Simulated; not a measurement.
CrNH3O3 at 3 levels of theory: results, times and hardware

CrNH3O3 has 8 atoms, and is taken here with a charge of −1 and with spin multiplicity 2. A run at the PBE0-D4/def2-TZVPD level (232 basis functions) needed 24 s, on 4 threads of an Arm Neoverse V2, building on an earlier run. Every run below took under a minute.

Neighbour distances: Cr–O 1.75 Å, Cr–N 1.50 Å, O–H 0.97 Å. Single points, computed with an electronic-structure code. Settings: def2-TZVPD (232 functions); unrestricted; no search from other starts; started from an earlier run. Hardware for each run: 4 threads of an Arm Neoverse V2.

Method     Energy (hartree)  Wall time
PBE-D4     −1326.45471       19 s
r²SCAN-D4  −1326.79526       23 s
PBE0-D4    −1326.40329       24 s

No ratio to PBE-D4 is drawn for r²SCAN-D4 or PBE0-D4, because of a start from an earlier run. The highest filled level lies above zero in at least one run, where the extra charge is then held only by the finite basis.

The PBE0-D4 run was launched with:
    dft run in.yaml --threads 4 --pin off --events-out ev --progress --plain --max-ram 3916MiB

Times are wall-clock times, each measured once on a shared host, where other jobs can slow it. The times of the program are those of a development build of December 2026. The results hold for the settings shown, and need not be converged.
